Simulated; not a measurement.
# How long does CCSD(T) take for CClOSi?

CClOSi (SMILES Cl[Si]1=[C-]O1) has 4 atoms, and is taken here with a charge of −1 and with spin multiplicity 1. A run at the CCSD(T)/def2-SVPD level (94 basis functions) finished in 14 s, on 1 thread of an Intel Xeon at 2.5 GHz (Skylake/Cascade Lake).

Neighbour distances: Si–Cl 2.30 Å, Si–O 1.91 Å, Si–C 1.99 Å, C–O 1.27 Å. Single points, run with an electronic-structure code. Each one ran with 1 thread of an Intel Xeon at 2.5 GHz (Skylake/Cascade Lake).

| Method | Basis | Energy (hartree) | Correlation energy (hartree) | Wall time | Notes |
| --- | --- | --- | --- | --- | --- |
| MP2 | def2-TZVPPD (176 functions) | −861.89430 | −0.68587 | 11 s | 12 frozen orbitals |
| CCSD(T) | def2-SVPD (94 functions) | −861.43894 | −0.61259 | 14 s | 12 frozen orbitals |

No cost ratio is given, since the runs differ in settings.

Another geometry was used too. Neighbour distances: Si–Cl 2.46 Å, Si–O 1.91 Å, Si–C 1.91 Å, C–O 1.28 Å. Single point, computed with an electronic-structure code. Settings: def2-SVPD (94 functions); no search from other starts. r²SCAN-D4 took 2.8 s on 1 thread of an Intel Xeon at 2.5 GHz (Skylake/Cascade Lake). Result: energy −862.60296 hartree.

The CCSD(T)/def2-SVPD run was launched with `dft run input.yaml --threads 1 --pin off --max-ram 2610MiB --events-out events.jsonl --progress --plain --runs-dir runs`.

Each time is the wall time of a single run on a shared host, where other jobs can slow it. The program was a development build of December 2026, and later builds may differ in speed. Unless noted, its times include a search for a lower state from other starts. Results belong to these settings; their convergence is not shown here.
